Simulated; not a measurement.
# Timings for InNH3: PBE, CCSD(T) and more

InNH3 has 5 atoms, and is taken here with a charge of −1 and with spin multiplicity 1. A run at the CCSD(T)/def2-TZVPP level (123 basis functions) needed 23 s, on 1 thread of an Arm Neoverse V1. Every run below took under a minute.

Neighbour distances: In–N 2.13 Å, In–H 1.90 Å, N–H 1.02 Å. Single points, computed with an electronic-structure code. Settings: def2-TZVPP (123 functions); core potential. Each run used 1 thread of an Arm Neoverse V1.

| Method | Energy (hartree) | Correlation energy (hartree) | Wall time | Notes |
| --- | --- | --- | --- | --- |
| PBE | −246.66355 | – | 1.9 s |  |
| SVWN5 | −245.95411 | – | 1.1 s |  |
| r²SCAN | −246.76842 | – | 4.5 s |  |
| HF | −245.41827 | – | 0.99 s |  |
| B3LYP | −246.80842 | – | 2.3 s |  |
| PBE0-D4 | −246.66385 | – | 2.2 s |  |
| ωB97M-V | −246.64795 | – | 8.7 s |  |
| B2PLYP | −246.47052 | – | 4.8 s | 5 frozen orbitals |
| MP2 | −245.94413 | −0.52585 | 2.3 s | 5 frozen orbitals |
| RPA@PBE | −246.18312 | −0.79906 | 5.4 s | 5 frozen orbitals |
| CCSD(T) | −245.97088 | −0.55259 | 23 s | 5 frozen orbitals |

On like hardware and at like settings, r²SCAN took about 2.4 times as long as PBE, ωB97M-V about 4.7 times and B2PLYP about 2.6 times. No ratio to PBE is drawn for MP2, RPA@PBE or CCSD(T), because of different settings or searches for a lower state. MP2 gives 95 % of the correlation energy of CCSD(T).

The CCSD(T) run was launched with `dft run run.yaml --threads 1 --pin off --max-ram 3480MiB --events-out events.jsonl --progress --plain --runs-dir runs`.

Times are wall-clock times, each measured once on a shared host, where other jobs can slow it. The times of the program are those of a development build of December 2026. Unless noted, its times include a search for a lower state from other starts. The results hold for the settings shown, and need not be converged.
